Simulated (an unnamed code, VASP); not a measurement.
# What HSE06 cost for Zn2Ga3AlO8

The system is a periodic cell of composition Zn2Ga3AlO8. A run at the HSE06 level (56 atoms, 1×1×1 k mesh) finished in 15 min in VASP, on one NVIDIA H100 GPU and 4 MPI ranks on an AMD EPYC 7R13 (Zen 3).

Cell: 56 atoms, space group P-1, edges of 8.278 Å, angles of 90°, 10.13 Å³ per atom. Single point with forces, stress and fields on a grid, computed with VASP 6.6.1. Settings: plane waves to 520 eV with PAW (Al, Ga_d, O, Zn); a 1×1×1 k mesh; no spin polarisation. HSE06 (PRECFOCK = Fast) took 15 min on one NVIDIA H100 GPU and 4 MPI ranks on an AMD EPYC 7R13 (Zen 3). Result: gap 4.87 eV, pressure −0.2 GPa, largest force 0.320 eV/Å.

The time of HSE06 includes a first step with PBE, which took 3.9 min. A busy host probably lengthened the run of HSE06.

Starting cell: 56 atoms, space group P1, edges of 8.278 Å, angles of 90°, 10.13 Å³ per atom. Relaxation of the atoms and part of the cell, run with the unnamed code. Further output: populations. Settings: plane waves to 420 eV with PAW; a 1×1×1 shifted k mesh; no spin polarisation; symmetry off; PBEsol. Result: relaxed volume 10.13 Å³/atom, gap 3.99 eV.

Each step of the HSE06 run was launched with `mpirun -np 4 vasp_gam > vasp.out`.

Each time is the wall time of a single run on a host shared with other jobs, which makes it rough. Other jobs may have used the GPU too. The unnamed code was a development build of December 2026. Gaps are read on the k mesh, which can miss the band edges. The 1×1×1 mesh is coarse, and a denser one would cost more. Results belong to these settings; their convergence is not shown here.
